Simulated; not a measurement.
# How long does MP2 take for Sr2Te2?

Sr2Te2 has 4 atoms, and is taken here as neutral and with spin multiplicity 3, which need not be its ground state. A run at the MP2/def2-TZVP level (166 basis functions) needed 6.0 s, on 4 threads of an Intel Xeon at 2.6 GHz, building on an earlier run. Every run below took under a minute.

Neighbour distances: Sr–Te 3.10 Å, Sr–Sr 3.83 Å. Single points, run with an electronic-structure code. Settings: def2-TZVP (166 functions); unrestricted; no search from other starts; core potential; started from an earlier run. Each one ran with 4 threads of an Intel Xeon at 2.6 GHz.
- LDA: 2.5 s; energy −596.65066 hartree
- PBE-D4: 3.5 s; energy −597.61546 hartree
- r²SCAN-D4: 8.5 s; energy −597.86302 hartree
- PBE0-D4: 6.5 s; energy −597.63659 hartree
- ωB97M-V: 50 s; energy −597.42408 hartree
- MP2 (8 frozen orbitals): 6.0 s; energy −596.11557 hartree, correlation energy −1.23594 hartree

No ratio to PBE-D4 is drawn for the higher levels, because of a start from an earlier run.

The MP2 run was launched with `dft run in.yaml --threads 4 --pin off --events-out ev --progress --plain --max-ram 4787MiB`.

Times are wall-clock times, each measured once on a host shared with other jobs, which makes it rough. The program was a development build of December 2026, and later builds may differ in speed. Results belong to these settings; their convergence is not shown here.
